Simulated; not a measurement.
# C4H5F2NS at 3 levels of theory: results, times and hardware

C4H5F2NS (SMILES N#CCCSC(F)F) has 13 atoms, and is taken here as neutral and with spin multiplicity 1. A run at the CCSD(T)/def2-SVP level (141 basis functions) finished in 32 s, on 4 threads of an Arm Neoverse V1. Every run below took under a minute.

Neighbour distances include: C–S 1.82 to 1.83 Å, C–F 1.36 to 1.37 Å, C–N 1.17 Å, C–C 1.46 to 1.54 Å. Single points, run with an electronic-structure code. Each one ran with 4 threads of an Arm Neoverse V1.

| Method | Basis | Energy (hartree) | Correlation energy (hartree) | Wall time | Notes |
| --- | --- | --- | --- | --- | --- |
| MP2 | def2-TZVPP (329 functions) | −806.91139 | −1.51343 | 9.0 s | 12 frozen orbitals |
| CCSD(T) | def2-SVP (141 functions) | −806.05203 | −1.28205 | 32 s | 12 frozen orbitals |

No ratio is drawn from the two times, since the runs differ in settings.

Another geometry was used too. Neighbour distances include: C–S 1.82 to 1.83 Å, C–F 1.35 Å, C–N 1.14 Å, C–C 1.44 to 1.53 Å. Single point, run with an electronic-structure code. Settings: def2-SVP (141 functions); no search from other starts. r²SCAN-D4 took 1.8 s on 4 threads of an Arm Neoverse V1. Result: energy −807.36898 hartree.

The CCSD(T)/def2-SVP run was launched with `dft run input.yaml --threads 4 --pin off --max-ram 7830MiB --events-out events.jsonl --progress --plain --runs-dir runs`.

Times are wall-clock times, each measured once on a shared host, where other jobs can slow it. The times of the program are those of a development build of December 2026. Unless noted, its times include a search for a lower state from other starts. The results hold for the settings shown, and need not be converged.
